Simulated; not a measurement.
# Timings for C6H7ClO2: r²SCAN, CCSD(T) and more

C6H7ClO2 (SMILES O=C(O)C(Cl)=C1CCC1) has 16 atoms, and is taken here as neutral and with spin multiplicity 1. A run at the CCSD(T)/def2-SVP level (165 basis functions) needed 73 s, on 4 threads of an Arm Neoverse V1. Every run below took under five minutes.

Neighbour distances include: C–Cl 1.75 Å, C–O 1.22 to 1.35 Å, C–C 1.35 to 1.56 Å, O–H 0.98 Å. Single points, computed with an electronic-structure code. Each run used 4 threads of an Arm Neoverse V1.

| Method | Basis | Energy (hartree) | Correlation energy (hartree) | Wall time | Notes |
| --- | --- | --- | --- | --- | --- |
| MP2 | def2-TZVPP (388 functions) | −842.25908 | −1.62423 | 16 s | 13 frozen orbitals |
| CCSD(T) | def2-SVP (165 functions) | −841.44970 | −1.40839 | 73 s | 13 frozen orbitals |

No cost ratio is given, since the runs differ in settings.

Another geometry was used too. Neighbour distances include: C–Cl 1.73 Å, C–O 1.21 to 1.34 Å, C–C 1.33 to 1.54 Å, O–H 0.97 Å. Single point, computed with an electronic-structure code. Settings: def2-SVP (165 functions); no search from other starts. r²SCAN-D4 took 2.6 s on 4 threads of an Arm Neoverse V1. Result: energy −842.81041 hartree.

The CCSD(T)/def2-SVP run was launched with `dft run input.yaml --threads 4 --pin off --max-ram 7830MiB --events-out events.jsonl --progress --plain --runs-dir runs`.

Times are wall-clock times, each measured once on a shared host, where other jobs can slow it. The program was a development build of December 2026, and later builds may differ in speed. Unless noted, its times include a search for a lower state from other starts. The results hold for the settings shown, and need not be converged.
